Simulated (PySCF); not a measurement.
What PBE and CCSD(T) cost for ZnH2OCl2

ZnH2OCl2 has 6 atoms, and is taken here as neutral and with spin multiplicity 1. A run at the CCSD(T)/def2-TZVPP level (207 basis functions) took 12 min in PySCF, on 2 threads of an Intel Xeon 6975P-C (Granite Rapids).

Neighbour distances: Zn–Cl 2.13 Å, Zn–O 2.13 Å, O–H 0.96 Å. Single points, run with PySCF 2.14.0. Settings: def2-TZVPP (207 functions); density fitting.

Method     Energy (hartree)  Correlation energy (hartree)  HOMO–LUMO gap (eV)  Dipole (D)  Wall time  Hardware                                        Notes
PBE-D4     −2775.69721       –                             5.19                4.65        16 s       2 threads, Intel Xeon Platinum 8175M (Skylake)
SVWN5      −2770.03145       –                             5.12                4.70        11 s       2 threads, Intel Xeon Platinum 8175M (Skylake)
r²SCAN-D4  −2776.31349       –                             5.97                4.77        23 s       2 threads, Intel Xeon Platinum 8175M (Skylake)
B3LYP-D4   −2776.50951       –                             6.84                4.73        12 s       2 threads, Intel Xeon Platinum 8175M (Skylake)
PBE0-D4    −2775.79378       –                             7.49                4.77        13 s       2 threads, Intel Xeon Platinum 8175M (Skylake)
ωB97M-V    −2776.25663       –                             11.39               4.79        59 s       2 threads, Intel Xeon Platinum 8175M (Skylake)
PBE-QIDH   −2775.48956       –                             –                   –           13 s       2 threads, Intel Xeon Platinum 8175M (Skylake)  16 frozen orbitals
MP2        −2774.49693       −1.45801                      –                   –           3.9 s      2 threads, Intel Xeon Platinum 8175M (Skylake)  16 frozen orbitals
CCSD(T)    −2774.49477       −1.45586                      –                   –           12 min     2 threads, Intel Xeon 6975P-C (Granite Rapids)  16 frozen orbitals

With matching settings and hardware, ωB97M-V took about 3.7 times as long as PBE-D4, PBE-QIDH about 0.81 times and MP2 about 0.25 times. A ratio under one can come from fewer iterations or a quieter host. No ratio to PBE-D4 is drawn for CCSD(T), since the runs differ in hardware. MP2 gives 100 % of the correlation energy of CCSD(T).

The CCSD(T) run was launched with:
    python input.py

Times are wall-clock times, each measured once on a host shared with other jobs, which makes it rough. Results belong to these settings; their convergence is not shown here.
